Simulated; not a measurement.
What PBE and CCSD(T) cost for C2H3AlB

C2H3AlB has 7 atoms, and is taken here with a charge of −1 and with spin multiplicity 1. A run at the CCSD(T)/def2-TZVPPD level (210 basis functions) finished in 54 s, on 2 threads of an Arm Neoverse V2. Every run below took under a minute.

Neighbour distances include: Al–C 2.09 to 2.22 Å, Al–B 2.15 Å, C–C 1.27 Å, B–C 1.47 Å. Single points, run with an electronic-structure code. Settings: def2-TZVPPD (210 functions). Each one ran with 2 threads of an Arm Neoverse V2.

Method     Energy (hartree)  Correlation energy (hartree)  HOMO–LUMO gap (eV)  Wall time  Notes
PBE-D4     −344.99035        –                             –                   2.9 s
r²SCAN-D4  −345.18009        –                             –                   5.5 s
B3LYP-D4   −345.31280        –                             –                   3.9 s
PBE0-D4    −345.02226        –                             3.70                3.7 s
ωB97M-V    −345.20978        –                             –                   13 s
CCSD(T)    −344.59072        −0.54935                      –                   54 s       8 frozen orbitals

On like hardware and at like settings, r²SCAN-D4 took about 1.9 times as long as PBE-D4, ωB97M-V about 4.4 times and CCSD(T) about 19 times.

The CCSD(T) run was launched with:
    dft run in.yaml --threads 2 --pin off --events-out ev --progress --plain --max-ram 4352MiB

Times are wall-clock times, each measured once on a host shared with other jobs, which makes it rough. The times of the program are those of a development build of December 2026. Unless noted, its times include a search for a lower state from other starts. The results hold for the settings shown, and need not be converged.
